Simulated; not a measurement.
# C2H9PSi2: results and run times by method

C2H9PSi2 (SMILES [SiH3][Si]1(P)CC1) has 14 atoms, and is taken here as neutral and with spin multiplicity 1. A run at the CCSD(T)/def2-TZVPP level (314 basis functions) finished in 3.0 min, on 4 threads of an Intel Xeon 6975P-C (Granite Rapids). Every run below took under five minutes.

Neighbour distances include: Si–P 2.25 Å, Si–Si 2.32 Å, Si–C 1.86 Å, C–C 1.53 Å. Single points, run with an electronic-structure code. Hardware for each run: 4 threads of an Intel Xeon 6975P-C (Granite Rapids).

| Method | Basis | Energy (hartree) | Correlation energy (hartree) | HOMO–LUMO gap (eV) | Dipole (D) | Wall time | Notes |
| --- | --- | --- | --- | --- | --- | --- | --- |
| LDA | def2-TZVPP (314 functions) | −997.62785 | – | 4.49 | – | 1.2 s |  |
| BLYP-D4 | def2-TZVPP (314 functions) | −1001.95295 | – | 4.54 | – | 1.6 s |  |
| B97M-V | def2-TZVPP (314 functions) | −1001.76572 | – | 4.89 | – | 5.5 s |  |
| r²SCAN-D4 | def2-TZVPP (314 functions) | −1001.86693 | – | 4.93 | 0.92 | 3.4 s | also forces |
| HF | def2-TZVPP (314 functions) | −999.59945 | – | – | 0.68 | 3.3 s | also forces |
| HSE06-D4 | def2-TZVPP (314 functions) | −1001.50592 | – | 5.65 | – | 3.0 s |  |
| PBE0-D4 | def2-TZVPP (314 functions) | −1001.53226 | – | 6.42 | – | 2.8 s |  |
| r²SCANh-D4 | def2-TZVPP (314 functions) | −1001.85927 | – | 5.62 | – | 4.0 s |  |
| B2PLYP | def2-TZVPP (314 functions) | −1001.54068 | – | – | – | 5.0 s | 17 frozen orbitals |
| MP2 | def2-QZVPP (594 functions) | −1000.43122 | −0.80076 | – | – | 21 s | 17 frozen orbitals |
| RPA@PBE | def2-TZVPP (314 functions) | −1000.87903 | −1.34581 | – | – | 4.2 s | 17 frozen orbitals |
| CCSD(T) | def2-TZVPP (314 functions) | −1000.45700 | −0.85754 | – | – | 3.0 min | 17 frozen orbitals |

With matching settings and hardware, B2PLYP/def2-TZVPP took about 4.1 times as long as LDA/def2-TZVPP, RPA@PBE/def2-TZVPP about 3.5 times and CCSD(T)/def2-TZVPP about 150 times. No ratio to LDA/def2-TZVPP is drawn for r²SCAN-D4/def2-TZVPP or MP2/def2-QZVPP, since the runs differ in settings.

The CCSD(T)/def2-TZVPP run was launched with `dft run in.yaml --threads 4 --pin off --events-out ev --progress --plain --max-ram 10444MiB`.

Each time is the wall time of a single run on a host shared with other jobs, which makes it rough. The program was a development build of December 2026, and later builds may differ in speed. Unless noted, its times include a search for a lower state from other starts. Results belong to these settings; their convergence is not shown here.
